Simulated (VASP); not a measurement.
# How long does r²SCAN take for Al26N27?

The system is a supercell of composition Al26N27 with a charge of −3 per cell. A run at the r²SCAN level (53 atoms, 3×3×3 k mesh) needed 25 min in VASP, with 1 MPI rank on an AMD EPYC 9R45 (Zen 5).

Cell: 53 atoms, edges of 8.354 Å, angles of 60°, 7.78 Å³ per atom. Single points with forces and stress, computed with VASP 6.6.1. Settings: plane waves to 520 eV with PAW (Al, N); a 3×3×3 k mesh; no spin polarisation.

| Method | Largest force (eV/Å) | Wall time | Hardware | Notes |
| --- | --- | --- | --- | --- |
| PBE | 0.018 | 9.2 min | 1 MPI rank, Intel Xeon Platinum 8559C (Emerald Rapids) | also fields on a grid |
| r²SCAN | 0.195 | 25 min | 1 MPI rank, AMD EPYC 9R45 (Zen 5) | also field gradients |

No cost ratio is given, since the runs differ in hardware and settings. The time of r²SCAN includes a first step with PBE, which took 4.9 min.

Each step of the r²SCAN run was launched with `mpirun -np 1 vasp_std > vasp.out`.

Each time is the wall time of a single run on a shared host, where other jobs can slow it. The results hold for the settings shown, and need not be converged.
